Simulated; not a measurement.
# Timings for Tl3Ga: PBE and r²SCAN

The system is a crystal of composition Tl3Ga. A run at the r²SCAN level (4 atoms, 8×8×8 k mesh) took 30 s, on 1 thread of an Intel Xeon at 2.5 GHz (Skylake/Cascade Lake).

Starting cell: 4 atoms, space group Pm-3m, edges of 4.868 Å, angles of 90°, 28.83 Å³ per atom. Relaxation of cell and atoms, computed with an electronic-structure code. Settings: plane waves to 420 eV with PAW; an 8×8×8 k mesh; no spin polarisation. PBE took 57 s on 1 thread of an Intel Xeon at 2.5 GHz (Skylake/Cascade Lake). Result: relaxed volume 28.48 Å³/atom, no gap.

Another cell: 4 atoms, space group Pm-3m, edges of 4.848 Å, angles of 90°, 28.48 Å³ per atom. Single point with forces and stress, computed with an electronic-structure code. Settings: plane waves to 500 eV with PAW; an 8×8×8 k mesh; no spin polarisation. r²SCAN took 30 s on 1 thread of an Intel Xeon at 2.5 GHz (Skylake/Cascade Lake). Result: no gap, pressure −1.3 GPa.

The r²SCAN run was launched with `dft run input.yaml --threads 1 --pin off --max-ram 2560MiB --backend cpu --events-out ev --progress --plain --runs-dir out`.

Each time is the wall time of a single run on a host shared with other jobs, which makes it rough. The program was a development build of December 2026, and later builds may differ in speed. Results belong to these settings; their convergence is not shown here.
